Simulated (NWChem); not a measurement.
# CHBrFI: results and run times by method

CHBrFI (SMILES FC(Br)I) has 5 atoms, and is taken here as neutral and with spin multiplicity 1. A run at the PBE0/def2-SVP level (91 basis functions) took 21 s in NWChem, on 1 thread of an Intel Xeon 6975P-C (Granite Rapids). Every run below took under a minute.

Neighbour distances: C–I 2.14 Å, C–Br 1.93 Å, C–F 1.34 Å, C–H 1.09 Å. Single points with forces, run with NWChem 7.3.0. Settings: def2-SVP (91 functions); core potential. Hardware for each run: 1 thread of an Intel Xeon 6975P-C (Granite Rapids).

| Method | Energy (hartree) | HOMO–LUMO gap (eV) | Dipole (D) | Wall time |
| --- | --- | --- | --- | --- |
| HF | −3006.49484 | 12.18 | 1.41 | 29 s |
| PBE0 | −3009.53939 | 5.98 | 1.15 | 21 s |

No cost ratio is given, since the runs differ in settings.

The PBE0 run was launched with `nwchem test.nw > test.out`.

Times are wall-clock times, each measured once on a host shared with other jobs, which makes it rough. The results hold for the settings shown, and need not be converged.
